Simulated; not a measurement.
# CH2AlFSn: results and run times by method

CH2AlFSn (SMILES [F][Al]1[CH2][Sn]1) has 6 atoms, and is taken here as neutral and with spin multiplicity 1. A run at the CCSD(T)/def2-TZVP level (161 basis functions) took 14 s, on 2 threads of an Intel Xeon 6975P-C (Granite Rapids). Every run below took under a minute.

Neighbour distances include: Al–Sn 2.59 Å, Sn–C 2.37 Å, Al–F 1.66 Å, Al–C 2.01 Å. Single points, run with an electronic-structure code. Each one ran with 2 threads of an Intel Xeon 6975P-C (Granite Rapids).

| Method | Basis | Energy (hartree) | HOMO–LUMO gap (eV) | Wall time | Notes |
| --- | --- | --- | --- | --- | --- |
| r²SCAN-D4 | def2-SVP (82 functions) | −595.69714 | 0.92 | 0.74 s | no search from other starts; core potential |
| HF | STO-3G (48 functions) | −6338.82340 | – | 0.26 s |  |

No cost ratio is given, since the runs differ in settings.

Another geometry was used too. Neighbour distances include: Al–Sn 2.51 Å, Sn–C 2.16 Å, Al–F 1.67 Å, Al–C 2.05 Å. Single point, computed with an electronic-structure code. Settings: def2-TZVP (161 functions); core potential. CCSD(T) (11 frozen orbitals) took 14 s on 2 threads of an Intel Xeon 6975P-C (Granite Rapids). Result: energy −594.65949 hartree, correlation energy −0.84313 hartree.

The CCSD(T)/def2-TZVP run was launched with `dft run input.yaml --threads 2 --pin off --max-ram 4350MiB --events-out events.jsonl --progress --plain --runs-dir runs`.

Times are wall-clock times, each measured once on a host shared with other jobs, which makes it rough. The times of the program are those of a development build of December 2026. Unless noted, its times include a search for a lower state from other starts. Results belong to these settings; their convergence is not shown here.
